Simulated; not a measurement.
# BeZn3O4: results and run times by method

The system is a crystal of composition BeZn3O4. A run at the HSE06 level (8 atoms, 6×6×6 k mesh) finished in 9.6 min, on 4 threads of an Intel Xeon at 2.5 GHz (Skylake/Cascade Lake). Every run below took under ten minutes.

Cell: 8 atoms, space group I-42m, edges of 5.304 Å, angles of 131.3°, 131.3° and 71.4°, 10.31 Å³ per atom. Single points with forces, stress and bands on a path, run with an electronic-structure code. Settings: no spin polarisation. Hardware for each run: 4 threads of an Intel Xeon at 2.5 GHz (Skylake/Cascade Lake).

| Method | Basis | k mesh | Gap (eV) | Pressure (GPa) | Largest force (eV/Å) | Wall time | Notes |
| --- | --- | --- | --- | --- | --- | --- | --- |
| PBE | PAW, 420 eV | 8×8×8 | 1.66 | 6.1 | 0.176 | 16 s |  |
| r²SCAN | PAW, 500 eV | 8×8×8 | 2.14 | 0.0 | 0.001 | 26 s | also fields on a grid |
| HSE06 | PAW, 420 eV | 6×6×6 | 3.39 | 1.2 | 0.027 | 9.6 min |  |
| PBE0 | PAW, 420 eV | 6×6×6 | 4.09 | 1.0 | 0.018 | 8.4 min | also fields on a grid |

No ratio to PBE is drawn for r²SCAN, HSE06 or PBE0, since the runs differ in settings.

Starting cell: 8 atoms, space group I-42m, edges of 5.373 Å, angles of 131.3°, 131.3° and 71.3°, 10.70 Å³ per atom. Relaxation of cell and atoms, computed with an electronic-structure code. Settings: plane waves to 500 eV with PAW; an 8×8×8 k mesh; no spin polarisation. r²SCAN took 83 s on 4 threads of an Intel Xeon at 2.5 GHz (Skylake/Cascade Lake). Result: relaxed volume 10.31 Å³/atom, gap 2.14 eV.

The HSE06 run was launched with `dft run input.yaml --threads 4 --pin off --max-ram 5529MiB --backend cpu --events-out ev --progress --plain --runs-dir out`.

Times are wall-clock times, each measured once on a shared host, where other jobs can slow it. The program was a development build of December 2026, and later builds may differ in speed. Gaps are read on the k mesh, which can miss the band edges. The results hold for the settings shown, and need not be converged.
